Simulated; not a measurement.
Si2H6OF at 2 levels of theory: results, times and hardware

Si2H6OF (SMILES [OH2+][SiH](F)[SiH3]) has 10 atoms, and is taken here with a charge of +1 and with spin multiplicity 1. A run at the r²SCAN-D4/def2-SVP level (94 basis functions) finished in 2.5 s, on 1 thread of an Arm Neoverse V1. Every run below took under ten seconds.

Neighbour distances include: Si–Si 2.36 Å, Si–F 1.60 Å, Si–O 2.02 Å, Si–H 1.45 to 1.47 Å. Single points, computed with an electronic-structure code. Each run used 1 thread of an Arm Neoverse V1.

Method     Basis                    Energy (hartree)  Wall time  Notes
r²SCAN-D4  def2-SVP (94 functions)  −756.98178        2.5 s      no search from other starts
HF         STO-3G (34 functions)    −746.44658        0.18 s

No ratio is drawn from the two times, since the runs differ in settings.

The r²SCAN-D4/def2-SVP run was launched with:
    dft run input.yaml --threads 1 --pin off --max-ram 2610MiB --events-out events.jsonl --progress --plain --runs-dir runs

Times are wall-clock times, each measured once on a shared host, where other jobs can slow it. The program was a development build of December 2026, and later builds may differ in speed. Unless noted, its times include a search for a lower state from other starts. Results belong to these settings; their convergence is not shown here.
